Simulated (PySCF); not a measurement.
# C3H3FO: results and run times by method

C3H3FO (SMILES C#CF.C=O) has 8 atoms, and is taken here as neutral and with spin multiplicity 1. An NMR calculation at the PBE0/pcSseg-2 level (222 basis functions) needed 21 s in PySCF, on 1 thread of an Arm Neoverse V2.

Neighbour distances: C–F 1.27 Å, C–O 1.20 Å, C–C 1.20 Å, C–H 1.08 to 1.12 Å. No bond of normal length joins C2HF and CH2O, which come within 2.13 Å. TDDFT calculation with polarisability, computed with PySCF 2.14.0 (with in-house routines). Settings: def2-SVPD (130 functions); density fitting. CAM-B3LYP (6 singlets and 2 triplets) took 11 s on 1 thread of an Arm Neoverse V2. Result: lowest singlet excitation 4.09 eV, HOMO–LUMO gap 9.01 eV.

The geometry is the same as above. NMR calculation with field gradients, run with PySCF 2.14.0 (with in-house routines). Settings: pcSseg-2 (222 functions); density fitting. PBE0 took 21 s on 1 thread of an Arm Neoverse V2. Result: mean C shielding 77.3 ppm, mean H shielding 23.64 ppm, HOMO–LUMO gap 6.38 eV.

Each time is the wall time of a single run on a host shared with other jobs, which makes it rough. The results hold for the settings shown, and need not be converged.
